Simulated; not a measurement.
# How long does CCSD(T) take for Li7Al3?

Li7Al3 has 10 atoms, and is taken here with a charge of +1 and with spin multiplicity 2. A run at the CCSD(T)/def2-SVP level (117 basis functions) needed 38 s, on 4 threads of an Arm Neoverse V1, building on an earlier run. Every run below took under a minute.

Neighbour distances: Al–Al 2.51 to 2.57 Å, Li–Al 2.62 to 2.98 Å, Li–Li 3.18 Å. Single points, run with an electronic-structure code. Settings: unrestricted; no search from other starts; started from an earlier run. Each one ran with 4 threads of an Arm Neoverse V1.

| Method | Basis | Energy (hartree) | Correlation energy (hartree) | Wall time | Notes |
| --- | --- | --- | --- | --- | --- |
| LDA | def2-TZVP (209 functions) | −775.78882 | – | 3.4 s |  |
| PBE-D4 | def2-TZVP (209 functions) | −779.31499 | – | 8.0 s | also forces |
| r²SCAN-D4 | def2-TZVP (209 functions) | −779.75292 | – | 42 s |  |
| HF | def2-TZVP (209 functions) | −777.79992 | – | 14 s |  |
| PBE0-D4 | def2-TZVP (209 functions) | −779.40203 | – | 24 s |  |
| r²SCAN0-D4 | def2-TZVP (209 functions) | −779.73003 | – | 58 s |  |
| MP2 | def2-TZVP (209 functions) | −778.30684 | −0.50691 | 7.5 s | 15 frozen orbitals |
| CCSD(T) | def2-SVP (117 functions) | −777.83268 | −0.32528 | 38 s | 15 frozen orbitals |

No ratio to PBE-D4/def2-TZVP is drawn for the higher levels, since the runs differ in settings. ⟨S²⟩ of the unrestricted determinant reaches 1.81, against 0.75 for a pure spin state. The T1 diagnostic reaches 0.063, so coupled cluster is less dependable here than usual.

The CCSD(T)/def2-SVP run was launched with `dft run in.yaml --threads 4 --pin off --events-out ev --progress --plain --max-ram 4787MiB`.

Each time is the wall time of a single run on a shared host, where other jobs can slow it. The program was a development build of December 2026, and later builds may differ in speed. Results belong to these settings; their convergence is not shown here.
